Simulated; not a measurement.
# Timings for Ca2H6O5: PBE, PBE0 and more

Ca2H6O5 has 13 atoms, and is taken here with a charge of −1 and with spin multiplicity 2. A run at the PBE0-D4/def2-TZVPD level (326 basis functions) needed 44 s, on 4 threads of an Arm Neoverse V1. Every run below took under a minute.

Neighbour distances: Ca–Ca 3.39 Å, Ca–O 2.02 to 2.38 Å, Ca–H 2.31 Å, O–H 0.96 to 1.03 Å. Single points, run with an electronic-structure code. Settings: unrestricted; no search from other starts. Hardware for each run: 4 threads of an Arm Neoverse V1.

| Method | Basis | Energy (hartree) | Wall time | Notes |
| --- | --- | --- | --- | --- |
| PBE-D4 | def2-TZVPD (326 functions) | −1734.58935 | 15 s | started from an earlier run |
| HF | def2-mTZVP (194 functions) | −1731.74013 | 3.5 s |  |
| PBE0-D4 | def2-TZVPD (326 functions) | −1734.65995 | 44 s |  |
| r²SCANh-D4 | def2-TZVPD (326 functions) | −1735.13605 | 49 s | started from an earlier run |

No ratio to PBE-D4/def2-TZVPD is drawn for PBE0-D4/def2-TZVPD or r²SCANh-D4/def2-TZVPD, because of different settings or a start from an earlier run. The highest filled level lies above zero in at least one run, where the extra charge is then held only by the finite basis.

The PBE0-D4/def2-TZVPD run was launched with `dft run in.yaml --threads 4 --pin off --events-out ev --progress --plain --max-ram 4787MiB`.

Each time is the wall time of a single run on a host shared with other jobs, which makes it rough. The times of the program are those of a development build of December 2026. The results hold for the settings shown, and need not be converged.
